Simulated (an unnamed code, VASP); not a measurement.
# What PBE and r²SCAN cost for ThGeO4

The system is a crystal of composition ThGeO4.

Starting cell: 12 atoms, space group I4_1/amd, edges of 6.068 Å, angles of 106.9°, 106.9° and 114.8°, 14.24 Å³ per atom. Relaxations of cell and atoms, run with the unnamed code. Settings: no spin polarisation.

| Method | Basis | k mesh | Relaxed volume (Å³/atom) | Gap (eV) |
| --- | --- | --- | --- | --- |
| PBEsol | PAW, 420 eV | 8×8×8 | 14.25 | 3.90 |
| r²SCAN | PAW, 500 eV | 6×6×6 | 14.39 | 4.70 |

Cell: 12 atoms, space group I4_1/amd, edges of 6.068 Å, angles of 106.9°, 106.9° and 114.8°, 14.24 Å³ per atom. Single points with forces, stress and field gradients, run with VASP 6.6.1. Settings: plane waves to 520 eV with PAW (Ge_d, O, Th); a 5×5×5 k mesh; no spin polarisation.

| Method | Gap (eV) | Pressure (GPa) | Largest force (eV/Å) | Wall time | Hardware | Notes |
| --- | --- | --- | --- | --- | --- | --- |
| PBE-D4+U | 4.06 | 4.4 | 0.269 | 5.1 min | 1 MPI rank, Intel Xeon Platinum 8375C (Ice Lake) | U = 3 eV on Th |
| r²SCAN | 4.59 | 1.6 | 0.423 | 22 min | 1 MPI rank, Intel Xeon Platinum 8375C (Ice Lake) |  |
| r²SCAN | 4.59 | 1.6 | 0.423 | 6.1 min | 1 × NVIDIA H100 + 1 MPI rank, AMD EPYC 7R13 (Zen 3) |  |

No ratio to PBE-D4+U is drawn for r²SCAN (CPU) or r²SCAN (GPU), since the runs differ in hardware or settings. The gap is 0.53 eV wider with r²SCAN (CPU) than with PBE-D4+U. The times of r²SCAN (CPU) and r²SCAN (GPU) include a first step with PBE, which took 6.1 min and 2.2 min.

The r²SCAN (unnamed code) run was launched with `dft run input.yaml --threads 4 --pin off --max-ram 10240MiB --backend cpu --events-out ev --progress --plain --runs-dir out`.

Each time is the wall time of a single run on a host shared with other jobs, which makes it rough. Other jobs may have used the GPU too. Gaps are read on the k mesh, which can miss the band edges. Results belong to these settings; their convergence is not shown here.
